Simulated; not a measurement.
# The cost of calculations on Cr2

Cr2 (SMILES [Cr][Cr]) has 2 atoms, and is taken here as neutral and with spin multiplicity 3, which need not be its ground state. A run at the BHLYP-D3(BJ)-ATM/ANO-RCC-VTZP level (118 basis functions) needed 3.0 min, on 2 threads of an AMD EPYC 7R13 (Zen 3). Every run below took under five minutes.

Neighbour distances: Cr–Cr 1.54 Å. Single point, computed with an electronic-structure code. Settings: ANO-RCC-VTZP (118 functions); unrestricted; scalar-relativistic. BHLYP-D3(BJ)-ATM took 3.0 min on 2 threads of an AMD EPYC 7R13 (Zen 3). Result: energy −2101.32958 hartree.

⟨S²⟩ of the unrestricted determinant reaches 4.44, against 2.00 for a pure spin state.

Another geometry was used too. Neighbour distances: Cr–Cr 1.42 Å. The geometry need not be a minimum. Single point with forces, computed with an electronic-structure code. Settings: cc-pVDZ (86 functions); unrestricted. HF took 31 s on 2 threads of an AMD EPYC 7R13 (Zen 3). Result: energy −2086.24344 hartree, dipole 0.47 D.

⟨S²⟩ of the unrestricted determinant reaches 4.94, against 2.00 for a pure spin state.

The BHLYP-D3(BJ)-ATM/ANO-RCC-VTZP run was launched with `dft run in.yaml --threads 2 --pin off --events-out ev --progress --plain --max-ram 32768MiB --backend cpu`.

Each time is the wall time of a single run on a host shared with other jobs, which makes it rough. The times of the program are those of a development build of December 2026. Unless noted, its times include a search for a lower state from other starts. Results belong to these settings; their convergence is not shown here.
